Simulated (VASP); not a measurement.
# What LDA and r²SCAN cost for Cs2TlBiSe6

The system is a crystal of composition Cs2TlBiSe6. A run at the r²SCAN level (10 atoms, 3×3×3 k mesh) took 5.0 min in VASP, with 1 MPI rank on an Intel Xeon Platinum 8488C (Sapphire Rapids). Every run below took under ten minutes.

Cell: 10 atoms, space group Fm-3m, edges of 7.823 Å, angles of 60°, 33.86 Å³ per atom. Single points with forces and stress, computed with VASP 6.6.1. Settings: a 3×3×3 k mesh; no spin polarisation. Hardware for each run: 1 MPI rank on an Intel Xeon Platinum 8488C (Sapphire Rapids).

| Method | Basis | Gap (eV) | Pressure (GPa) | Largest force (eV/Å) | Wall time |
| --- | --- | --- | --- | --- | --- |
| LDA | PAW (Bi_d, Cs_sv, Se, Tl_d), 500 eV | none | 1.2 | 1.869 | 60 s |
| r²SCAN | PAW (Bi_d, Cs_sv, Se, Tl_d), 550 eV | none | 3.5 | 2.044 | 5.0 min |

No cost ratio is given, since the runs differ in settings. The forces show that the atoms are well away from equilibrium. The time of r²SCAN includes a first step with PBE, which took 71 s.

Each step of the r²SCAN run was launched with `mpirun -np 1 vasp_std > vasp.out`.

Times are wall-clock times, each measured once on a host shared with other jobs, which makes it rough. The results hold for the settings shown, and need not be converged.
